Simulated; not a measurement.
# Timings for C2H8GeOSi: r²SCAN, CCSD(T) and more

C2H8GeOSi (SMILES [CH3][GeH2][SiH2]C=O) has 13 atoms, and is taken here as neutral and with spin multiplicity 1. A run at the CCSD(T)/def2-SVP level (132 basis functions) took 59 s, on 2 threads of an Arm Neoverse N1. Every run below took under a minute.

Neighbour distances include: Ge–Si 2.39 Å, Ge–C 1.97 Å, Si–C 1.96 Å, C–O 1.22 Å. Single points, computed with an electronic-structure code. Each run used 2 threads of an Arm Neoverse N1.

| Method | Basis | Energy (hartree) | Correlation energy (hartree) | Wall time | Notes |
| --- | --- | --- | --- | --- | --- |
| MP2 | def2-TZVPP (295 functions) | −2520.55900 | −0.95278 | 22 s | 17 frozen orbitals |
| CCSD(T) | def2-SVP (132 functions) | −2519.92936 | −0.86999 | 59 s | 17 frozen orbitals |

No cost ratio is given, since the runs differ in settings.

Another geometry was used too. Neighbour distances include: Ge–Si 2.34 Å, Ge–C 1.97 Å, Si–C 1.92 Å, C–O 1.21 Å. Single point, run with an electronic-structure code. Settings: def2-SVP (132 functions); no search from other starts. r²SCAN-D4 took 5.4 s on 2 threads of an Arm Neoverse N1. Result: energy −2522.12940 hartree, HOMO–LUMO gap 3.40 eV.

The CCSD(T)/def2-SVP run was launched with `dft run input.yaml --threads 2 --pin off --max-ram 5220MiB --events-out events.jsonl --progress --plain --runs-dir runs`.

Times are wall-clock times, each measured once on a shared host, where other jobs can slow it. The program was a development build of December 2026, and later builds may differ in speed. Unless noted, its times include a search for a lower state from other starts. The results hold for the settings shown, and need not be converged.
